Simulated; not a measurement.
# Timings for C3H5ClSi: r²SCANh and B2GP-PLYP

C3H5ClSi (SMILES CC1=C(Cl)[SiH2]1) has 10 atoms, and is taken here as neutral and with spin multiplicity 3, which need not be its ground state. A run at the B2GP-PLYP/cc-pVTZ level (228 basis functions) finished in 34 s, on 4 threads of an Intel Xeon Platinum 8488C (Sapphire Rapids).

Neighbour distances include: C–Cl 1.73 Å, Si–C 1.74 to 1.95 Å, C–C 1.37 to 1.53 Å, Si–H 1.41 to 1.51 Å. The geometry need not be a minimum. Single point, computed with an electronic-structure code. Settings: 6-31G* (88 functions); restricted open-shell. r²SCANh-D3(BJ)-ATM took 9.0 s on 4 threads of an Intel Xeon Platinum 8488C (Sapphire Rapids). Result: energy −866.58170 hartree.

Another geometry was used too. Neighbour distances include: C–Cl 1.82 Å, Si–C 1.70 to 1.87 Å, C–C 1.39 to 1.47 Å, Si–H 1.34 to 1.60 Å. The geometry need not be a minimum. Single point, computed with an electronic-structure code. Settings: cc-pVTZ (228 functions); unrestricted. B2GP-PLYP (13 frozen orbitals) took 34 s on 4 threads of an Intel Xeon Platinum 8488C (Sapphire Rapids). Result: energy −866.35803 hartree.

The B2GP-PLYP/cc-pVTZ run was launched with `dft run in.yaml --threads 4 --pin off --events-out ev --progress --plain --max-ram 10444MiB`.

Times are wall-clock times, each measured once on a shared host, where other jobs can slow it. The times of the program are those of a development build of December 2026. Unless noted, its times include a search for a lower state from other starts. The results hold for the settings shown, and need not be converged.
